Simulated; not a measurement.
Pb13Sn3Te16 at 2 levels of theory: results, times and hardware

The system is a periodic cell of composition Pb13Sn3Te16. A run at the HSE06 level (64 atoms, 1×1×1 shifted k mesh) finished in 2.1 min, on one NVIDIA H100 GPU and 4 threads of an AMD EPYC 7R13 (Zen 3).

Cell: 64 atoms, edges of 12.835 Å, angles of 90°, 33.04 Å³ per atom. Single point with forces, populations and analysis of states, run with an electronic-structure code. Settings: plane waves to 420 eV with PAW; a 1×1×1 shifted k mesh; no spin polarisation; symmetry off. HSE06 took 2.1 min on one NVIDIA H100 GPU and 4 threads of an AMD EPYC 7R13 (Zen 3). Result: largest force 0.024 eV/Å.

At one k point in this cell, the results of HSE06 may be off.

Starting cell: 64 atoms, space group P1, edges of 12.821 Å, angles of 90°, 32.93 Å³ per atom. Relaxation of the atoms and part of the cell, computed with an electronic-structure code. Further output: populations. Settings: plane waves to 420 eV with PAW; a 1×1×1 shifted k mesh; no spin polarisation; symmetry off. PBEsol took 16 s on one NVIDIA H100 GPU and 4 threads of an AMD EPYC 7R13 (Zen 3). Result: relaxed volume 33.04 Å³/atom, gap 1.09 eV.

The HSE06 run was launched with:
    dft run in.yaml --threads 4 --pin off --max-ram 38950MiB --runs-dir r --events-out ev --progress --plain --backend cuda --devices 0, --max-vram 37GiB

Times are wall-clock times, each measured once on a host shared with other jobs, which makes it rough. Other jobs may have used the GPU too. The program was a development build of December 2026, and later builds may differ in speed. Gaps are read on the k mesh, which can miss the band edges. The results hold for the settings shown, and need not be converged.
